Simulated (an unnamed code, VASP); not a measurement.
# Timings for BaO: PBE, G₀W₀@PBE and more

The system is a crystal of composition BaO. A run at the G₀W₀@PBE level (2 atoms, 6×6×6 k mesh) needed 33 s in the unnamed code, on one NVIDIA H100 GPU and 2 threads of an AMD EPYC 7R13 (Zen 3).

Cell: 2 atoms, space group F-43m, edges of 4.190 Å, angles of 60°, 26.01 Å³ per atom. Single points, computed with the unnamed code. Settings: no spin polarisation.

| Method | Basis | k mesh | Gap (eV) | Pressure (GPa) | Correlation energy (eV/atom) | Wall time | Hardware | Notes |
| --- | --- | --- | --- | --- | --- | --- | --- | --- |
| PBE | PAW, 420 eV | 8×8×8 | 2.34 | 0.7 | – | 1.5 s | 2 threads, Arm Neoverse V1 | also forces, stress and bands on a path |
| r²SCAN | PAW, 500 eV | 6×6×6 | 2.66 | 0.0 | – | 2.1 s | 2 threads, Arm Neoverse V1 | also forces and stress |
| HSE06 | PAW, 420 eV | 6×6×6 | 3.58 | −0.3 | – | 76 s | 2 threads, Arm Neoverse V1 | also forces, stress and bands on a path |
| PBE0 | PAW, 420 eV | 6×6×6 | 4.29 | −0.3 | – | 74 s | 2 threads, Arm Neoverse V1 | also forces, stress and bands on a path |
| RPA@PBE | norm-conserving potentials, 1240 eV | 4×4×4 | – | – | −13.552 | 25 min | 1 × NVIDIA H100 + 1 thread, AMD EPYC 7R13 (Zen 3) | response to 480 eV, extrapolated |
| G₀W₀@HSE06 | PAW, 420 eV | 6×6×6 | 3.98 | – | – | 45 s | 1 × NVIDIA H100 + 2 threads, AMD EPYC 7R13 (Zen 3) | 285 empty bands; screening to 180 eV; contour deformation |
| G₀W₀@PBE | PAW, 420 eV | 6×6×6 | 3.46 | – | – | 33 s | 1 × NVIDIA H100 + 2 threads, AMD EPYC 7R13 (Zen 3) | 553 empty bands; screening to 260 eV; contour deformation |
| G₀W₀@PBE0 | PAW, 420 eV | 6×6×6 | 4.24 | – | – | 98 s | 1 × NVIDIA H100 + 2 threads, AMD EPYC 7R13 (Zen 3) | 285 empty bands; screening to 180 eV; contour deformation |

No ratio to PBE is drawn for the higher levels, since the runs differ in hardware or settings. The 3.98 eV of G₀W₀@HSE06 is a quasiparticle gap; its starting point has 3.58 eV.

The cell is the same as above. Single points, computed with VASP 6.6.1. Settings: no spin polarisation. Each one ran with 1 MPI rank on an Intel Xeon Platinum 8375C (Ice Lake).

| Method | Basis | k mesh | Gap (eV) | Pressure (GPa) |
| --- | --- | --- | --- | --- |
| PBE | PAW (Ba_sv, O), 520 eV | 8×8×8 | 2.35 | 2.2 |
| r²SCAN | PAW (Ba_sv, O), 520 eV | 6×6×6 | 2.67 | 1.5 |
| r²SCANh | PAW (Ba_sv, O), 580 eV | 6×6×6 | 3.36 | 1.2 |

The starting cell is the same as above. Relaxation of cell and atoms, run with the unnamed code. Settings: plane waves to 420 eV with PAW; a 4×4×4 k mesh; no spin polarisation. HSE06 took 30 s on 2 threads of an Arm Neoverse V1. Result: relaxed volume 25.84 Å³/atom, gap 3.59 eV.

Starting cell: 2 atoms, space group F-43m, edges of 4.209 Å, angles of 60°, 26.36 Å³ per atom. Relaxations of cell and atoms, computed with the unnamed code. Settings: a 6×6×6 k mesh; no spin polarisation. Each run used 2 threads of an Arm Neoverse V1.

| Method | Basis | Relaxed volume (Å³/atom) | Gap (eV) | Wall time |
| --- | --- | --- | --- | --- |
| LDA | PAW, 420 eV | 24.34 | 2.18 | 4.4 s |
| r²SCAN | PAW, 500 eV | 26.01 | 2.66 | 7.8 s |

No cost ratio is given, since the runs differ in settings.

The r²SCAN (unnamed code, relaxation) run was launched with `dft run input.yaml --threads 2 --pin off --max-ram 2211MiB --backend cpu --events-out ev --progress --plain --runs-dir out`.

Times are wall-clock times, each measured once on a shared host, where other jobs can slow it. Other jobs may have used the GPU too. The unnamed code was a development build of December 2026, and later builds may differ in speed. Gaps are read on the k mesh, which can miss the band edges. The results hold for the settings shown, and need not be converged.
